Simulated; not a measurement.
# Timings for Pt3H6: PBE, RPA@PBE and more

Pt3H6 has 9 atoms, and is taken here as neutral and with spin multiplicity 5, which need not be its ground state. A run at the RPA@PBE/def2-TZVP level (156 basis functions) finished in 11 s, on 4 threads of an Arm Neoverse V1, building on an earlier run. Every run below took under a minute.

Neighbour distances: Pt–Pt 2.57 to 2.89 Å, Pt–H 1.54 to 1.62 Å. Single points, run with an electronic-structure code. Settings: def2-TZVP (156 functions); unrestricted; no search from other starts; core potential; started from an earlier run. Hardware for each run: 4 threads of an Arm Neoverse V1.

| Method | Energy (hartree) | Correlation energy (hartree) | Wall time | Notes |
| --- | --- | --- | --- | --- |
| LDA | −361.04531 | – | 2.8 s |  |
| PBE-D4 | −361.72558 | – | 4.2 s |  |
| r²SCAN-D4 | −361.74960 | – | 11 s |  |
| B3LYP-D4 | −361.71112 | – | 8.5 s |  |
| LC-ωPBE | −361.58644 | – | 8.0 s |  |
| PBE0-D4 | −361.53479 | – | 8.0 s |  |
| RPA@PBE | −360.44224 | −1.96459 | 11 s | no frozen orbitals |

No ratio to PBE-D4 is drawn for the higher levels, because of a start from an earlier run.

The RPA@PBE run was launched with `dft run in.yaml --threads 4 --pin off --events-out ev --progress --plain --max-ram 3916MiB`.

Each time is the wall time of a single run on a shared host, where other jobs can slow it. The program was a development build of December 2026, and later builds may differ in speed. The results hold for the settings shown, and need not be converged.
